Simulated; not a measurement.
# The cost of calculations on Mg9Ga16O32

The system is a supercell of composition Mg9Ga16O32 with a charge of +2 per cell. A run at the HSE06 level (57 atoms, 1×1×1 shifted k mesh) finished in 3.4 min, on 8 threads of an Intel Xeon Platinum 8259CL (Cascade Lake).

Cell: 57 atoms, edges of 8.360 Å, angles of 90°, 10.25 Å³ per atom. Single point with forces, populations and analysis of states, run with an electronic-structure code. Settings: plane waves to 420 eV with PAW; a 1×1×1 shifted k mesh; no spin polarisation; symmetry off. HSE06 took 3.4 min on 8 threads of an Intel Xeon Platinum 8259CL (Cascade Lake). Result: gap 5.76 eV, largest force 0.197 eV/Å.

Starting cell: 57 atoms, edges of 8.360 Å, angles of 90°, 10.25 Å³ per atom. Its atoms' positions may differ from those above. Relaxation of the atoms, run with an electronic-structure code. Further output: populations. Settings: plane waves to 420 eV with PAW; a 1×1×1 shifted k mesh; no spin polarisation; symmetry off. PBEsol took 20 s on 8 threads of an Intel Xeon 6975P-C (Granite Rapids). Result: gap 3.98 eV.

The HSE06 run was launched with `dft run in.yaml --threads 8 --pin off --max-ram 13300MiB --runs-dir r --events-out ev --progress --plain`.

Each time is the wall time of a single run on a host shared with other jobs, which makes it rough. The program was a development build of December 2026, and later builds may differ in speed. Gaps lie between the cell's highest filled and lowest empty level on the k mesh. The 1×1×1 mesh is coarse, and a denser one would cost more. Results belong to these settings; their convergence is not shown here.
